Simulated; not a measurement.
# How long does CCSD(T) take for AuSi2?

AuSi2 has 3 atoms, and is taken here with a charge of −1 and with spin multiplicity 1. A run at the CCSD(T)/def2-TZVPD level (129 basis functions) finished in 3.7 s, on 4 threads of an Arm Neoverse V2, building on an earlier run.

Neighbour distances: Au–Si 2.40 Å, Si–Si 2.22 Å. Single points, run with an electronic-structure code. Settings: def2-TZVPD (129 functions); core potential. Hardware for each run: 4 threads of an Arm Neoverse V2.
- PBE-D4 (no search from other starts; started from an earlier run): 0.90 s; energy −714.53038 hartree, HOMO–LUMO gap 0.97 eV
- r²SCAN-D4 (no search from other starts; started from an earlier run): 2.4 s; energy −714.77234 hartree, HOMO–LUMO gap 1.20 eV
- PBE0-D4: 1.2 s; energy −714.52004 hartree, HOMO–LUMO gap 2.44 eV
- CCSD(T) (10 frozen orbitals; no search from other starts; started from an earlier run): 3.7 s; energy −713.33882 hartree, correlation energy −0.70048 hartree

No ratio to PBE-D4 is drawn for r²SCAN-D4, PBE0-D4 or CCSD(T), because of different settings or a start from an earlier run. The highest filled level lies above zero in at least one run, where the extra charge is then held only by the finite basis.

The CCSD(T) run was launched with `dft run in.yaml --threads 4 --pin off --events-out ev --progress --plain --max-ram 3916MiB`.

Times are wall-clock times, each measured once on a host shared with other jobs, which makes it rough. The times of the program are those of a development build of December 2026. Unless noted, its times include a search for a lower state from other starts. Results belong to these settings; their convergence is not shown here.
